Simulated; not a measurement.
# The cost of calculations on Ca4

Ca4 has 4 atoms, and is taken here with a charge of −1 and with spin multiplicity 2. A run at the CCSD(T)/def2-TZVPPD level (144 basis functions) needed 1.8 min, on 4 threads of an Arm Neoverse V2, building on an earlier run. Every run below took under five minutes.

Neighbour distances: Ca–Ca 3.69 to 3.70 Å. Single points, run with an electronic-structure code. Settings: unrestricted; no search from other starts. Hardware for each run: 4 threads of an Arm Neoverse V2.

| Method | Basis | Energy (hartree) | Correlation energy (hartree) | Wall time | Notes |
| --- | --- | --- | --- | --- | --- |
| PBE | def2-TZVPD (144 functions) | −2709.44263 | – | 4.0 s | started from an earlier run |
| revPBE | def2-TZVPD (144 functions) | −2709.91336 | – | 4.8 s | started from an earlier run |
| B97M-V | def2-TZVPD (144 functions) | −2709.63461 | – | 30 s | started from an earlier run |
| r²SCAN | def2-TZVPD (144 functions) | −2710.16225 | – | 34 s | started from an earlier run; also forces |
| HF | 6-31G (108 functions) | −2706.85469 | – | 2.7 s |  |
| BHLYP | def2-TZVPD (144 functions) | −2710.33397 | – | 9.0 s | started from an earlier run |
| HSE06 | def2-TZVPD (144 functions) | −2709.58772 | – | 6.5 s | started from an earlier run |
| PBE0 | def2-TZVPD (144 functions) | −2709.61936 | – | 7.5 s | started from an earlier run |
| MP2 | def2-TZVPD (144 functions) | −2707.82140 | −0.79740 | 4.3 s | 20 frozen orbitals; started from an earlier run |
| RPA@PBE | def2-TZVPD (144 functions) | −2708.32389 | −1.38092 | 6.5 s | 20 frozen orbitals; started from an earlier run |
| CCSD(T) | def2-TZVPPD (144 functions) | −2707.95722 | −0.93321 | 1.8 min | 20 frozen orbitals; started from an earlier run |

No ratio to PBE/def2-TZVPD is drawn for the higher levels, because of different settings or a start from an earlier run. The highest filled level lies above zero in at least one run, where the extra charge is then held only by the finite basis. ⟨S²⟩ of the unrestricted determinant reaches 2.72, against 0.75 for a pure spin state. The T1 diagnostic reaches 0.078, so coupled cluster is less dependable here than usual.

The CCSD(T)/def2-TZVPPD run was launched with `dft run in.yaml --threads 4 --pin off --events-out ev --progress --plain --max-ram 3916MiB`.

Each time is the wall time of a single run on a shared host, where other jobs can slow it. The times of the program are those of a development build of December 2026. The results hold for the settings shown, and need not be converged.
